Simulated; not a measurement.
Timings for Zr2N4H12O4: PBE, CCSD(T) and more

Zr2N4H12O4 has 22 atoms, and is taken here as neutral and with spin multiplicity 1. A run at the CCSD(T)/def2-TZVP level (392 basis functions) finished in 38 s, on one NVIDIA H100 GPU and 4 threads of an AMD EPYC 7R13 (Zen 3). Every run below took under a minute.

Neighbour distances include: Zr–Zr 3.45 Å, Zr–O 1.94 to 2.14 Å, Zr–N 2.03 to 2.39 Å, Zr–H 2.24 Å. The geometry comes from a search for a transition state. Single points, computed with an electronic-structure code. Settings: core potential. Each one ran with one NVIDIA H100 GPU and 4 threads of an AMD EPYC 7R13 (Zen 3).

Method     Basis                      Energy (hartree)  Dipole (D)  Wall time  Notes
LDA        def2-TZVPP                 −617.76756        1.16        2.1 s      also forces
PBE-D4     def2-TZVPP                 −621.40932        1.16        2.3 s      also forces
B97M-V     def2-TZVPP                 −621.83719        1.17        4.2 s      also forces
r²SCAN-D4  def2-TZVPP                 −621.74230        1.20        3.2 s      also forces
B3LYP-D4   def2-TZVPP                 −622.02162        1.20        2.6 s      also forces
PBE0-D4    def2-TZVPP                 −621.35420        1.22        2.6 s      also forces
ωB97M-V    def2-TZVPP                 −621.60247        1.17        4.6 s      also forces
PBE-QIDH   def2-TZVPP                 −621.16415        –           3.3 s
MP2        def2-TZVPP                 −620.57900        –           2.2 s
CCSD(T)    def2-TZVP (392 functions)  −620.55827        –           38 s

No ratio to PBE-D4/def2-TZVPP is drawn for the higher levels, because of different settings or a GPU on a shared host.

Times are wall-clock times, each measured once on a host shared with other jobs, which makes it rough. Other jobs may have used the GPU too. The times of the program are those of a development build of December 2026. Unless noted, its times include a search for a lower state from other starts. The results hold for the settings shown, and need not be converged.
